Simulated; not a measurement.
# Timings for SiH3SO: PBE, CCSD(T) and more

SiH3SO has 6 atoms, and is taken here with a charge of +1 and with spin multiplicity 1. A run at the CCSD(T)/def2-TZVPP level (157 basis functions) took 6.5 s, on 2 threads of an AMD EPYC 9R45 (Zen 5). Every run below took under ten seconds.

Neighbour distances: Si–S 2.14 Å, S–O 1.45 Å, S–H 1.38 Å, Si–H 1.48 Å. Single points, run with an electronic-structure code. Settings: def2-TZVPP (157 functions). Hardware for each run: 2 threads of an AMD EPYC 9R45 (Zen 5).

| Method | Energy (hartree) | Correlation energy (hartree) | HOMO–LUMO gap (eV) | Wall time | Notes |
| --- | --- | --- | --- | --- | --- |
| PBE-D4 | −763.99190 | – | – | 0.55 s |  |
| r²SCAN-D4 | −764.28910 | – | – | 1.0 s |  |
| B3LYP-D4 | −764.42044 | – | – | 0.80 s |  |
| PBE0-D4 | −764.03517 | – | 3.72 | 0.75 s |  |
| ωB97M-V | −764.29867 | – | – | 2.1 s |  |
| CCSD(T) | −763.32051 | −0.58260 | – | 6.5 s | 11 frozen orbitals |

At the same numerical settings on the same kind of machine, ωB97M-V took about 2.1 times as long as r²SCAN-D4, and CCSD(T) about 6.5 times. No ratio to r²SCAN-D4 is drawn for B3LYP-D4 or PBE0-D4, because of a very short run.

The CCSD(T) run was launched with `dft run in.yaml --threads 2 --pin off --events-out ev --progress --plain --max-ram 4352MiB`.

Each time is the wall time of a single run on a host shared with other jobs, which makes it rough. The times of the program are those of a development build of December 2026. Unless noted, its times include a search for a lower state from other starts. The results hold for the settings shown, and need not be converged.
